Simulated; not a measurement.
# How long does r²SCAN take for CH2LiSi?

CH2LiSi (SMILES [Li][CH]=[SiH+]) has 5 atoms, and is taken here with a charge of +1 and with spin multiplicity 1. A run at the r²SCAN-D4/def2-SVP level (51 basis functions) took 0.40 s, on 1 thread of an AMD EPYC 9R45 (Zen 5).

Neighbour distances: Si–C 1.72 Å, Li–C 2.02 Å, Si–H 1.45 Å, C–H 1.10 Å. Single points, computed with an electronic-structure code. Each one ran with 1 thread of an AMD EPYC 9R45 (Zen 5).
- r²SCAN-D4 (def2-SVP, 51 functions; no search from other starts): 0.40 s; energy −335.78403 hartree
- HF (STO-3G, 21 functions): 0.06 s; energy −331.18150 hartree

No ratio is drawn from the two times, since the runs differ in settings.

The r²SCAN-D4/def2-SVP run was launched with `dft run input.yaml --threads 1 --pin off --max-ram 2610MiB --events-out events.jsonl --progress --plain --runs-dir runs`.

Each time is the wall time of a single run on a shared host, where other jobs can slow it. The program was a development build of December 2026, and later builds may differ in speed. Unless noted, its times include a search for a lower state from other starts. Results belong to these settings; their convergence is not shown here.
